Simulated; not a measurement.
# How long does CCSD(T) take for C2H5BO2?

C2H5BO2 (SMILES BOC1CO1) has 10 atoms, and is taken here as neutral and with spin multiplicity 1. A run at the CCSD(T)/def2-TZVPP level (225 basis functions) finished in 2.8 min, on 2 threads of an Arm Neoverse V2. Every run below took under five minutes.

Neighbour distances include: C–O 1.39 to 1.43 Å, B–O 1.35 Å, C–C 1.45 Å, C–H 1.09 Å. Single points, run with an electronic-structure code. Each run used 2 threads of an Arm Neoverse V2.

| Method | Basis | Energy (hartree) | Correlation energy (hartree) | HOMO–LUMO gap (eV) | Dipole (D) | Wall time | Notes |
| --- | --- | --- | --- | --- | --- | --- | --- |
| BLYP-D4 | def2-TZVPP (225 functions) | −254.53638 | – | 5.17 | – | 2.7 s |  |
| revPBE-D4 | def2-TZVPP (225 functions) | −254.53883 | – | 5.20 | – | 2.6 s |  |
| B97M-V | def2-TZVPP (225 functions) | −254.56310 | – | 5.88 | – | 13 s |  |
| r²SCAN-D4 | def2-TZVPP (225 functions) | −254.45846 | – | 5.87 | 2.09 | 6.5 s | also forces |
| HSE06-D4 | def2-TZVPP (225 functions) | −254.29611 | – | 6.98 | – | 3.7 s |  |
| PBE0-D4 | def2-TZVPP (225 functions) | −254.30961 | – | 7.77 | – | 3.4 s |  |
| r²SCAN0-D4 | def2-TZVPP (225 functions) | −254.42592 | – | 8.26 | – | 6.0 s |  |
| B2PLYP | def2-TZVPP (225 functions) | −254.40197 | – | – | – | 7.0 s | 5 frozen orbitals |
| MP2 | def2-QZVPP (435 functions) | −254.11118 | −0.96123 | – | – | 31 s | 5 frozen orbitals |
| RPA@PBE | def2-TZVPP (225 functions) | −254.51542 | −1.43364 | – | – | 7.5 s | 5 frozen orbitals |
| CCSD(T) | def2-TZVPP (225 functions) | −254.09862 | −0.96073 | – | – | 2.8 min | 5 frozen orbitals |

On like hardware and at like settings, B2PLYP/def2-TZVPP took about 2.6 times as long as BLYP-D4/def2-TZVPP, RPA@PBE/def2-TZVPP about 2.8 times and CCSD(T)/def2-TZVPP about 62 times. No ratio to BLYP-D4/def2-TZVPP is drawn for r²SCAN-D4/def2-TZVPP or MP2/def2-QZVPP, since the runs differ in settings.

The CCSD(T)/def2-TZVPP run was launched with `dft run in.yaml --threads 2 --pin off --events-out ev --progress --plain --max-ram 4352MiB`.

Times are wall-clock times, each measured once on a shared host, where other jobs can slow it. The times of the program are those of a development build of December 2026. Unless noted, its times include a search for a lower state from other starts. Results belong to these settings; their convergence is not shown here.
